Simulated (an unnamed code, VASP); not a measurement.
# What r²SCAN cost for AgC2

The system is a crystal of composition AgC2. A run at the r²SCAN level (6 atoms, 12×8×4 k mesh) needed 9.8 s in the unnamed code, on 1 thread of an AMD EPYC 9R45 (Zen 5).

Starting cell: 6 atoms, space group Pmmn, edges of 2.539, 4.278 and 8.573 Å, angles of 90°, 15.52 Å³ per atom. Relaxation of cell and atoms, computed with VASP 6.6.1. Settings: plane waves to 600 eV with PAW (Ag, C); a 12×8×4 k mesh; no spin polarisation; PBE. Result: relaxed volume 15.08 Å³/atom, no gap.

The cell is the same as at the start above. Single point with forces and stress, computed with the unnamed code. Settings: plane waves to 500 eV with PAW; a 12×8×4 k mesh; no spin polarisation. r²SCAN took 9.8 s on 1 thread of an AMD EPYC 9R45 (Zen 5). Result: no gap, pressure −2.9 GPa, largest force 0.074 eV/Å.

The r²SCAN run was launched with `dft run input.yaml --threads 1 --pin off --max-ram 2560MiB --backend cpu --events-out ev --progress --plain --runs-dir out`.

Each time is the wall time of a single run on a host shared with other jobs, which makes it rough. The unnamed code was a development build of December 2026, and later builds may differ in speed. The results hold for the settings shown, and need not be converged.
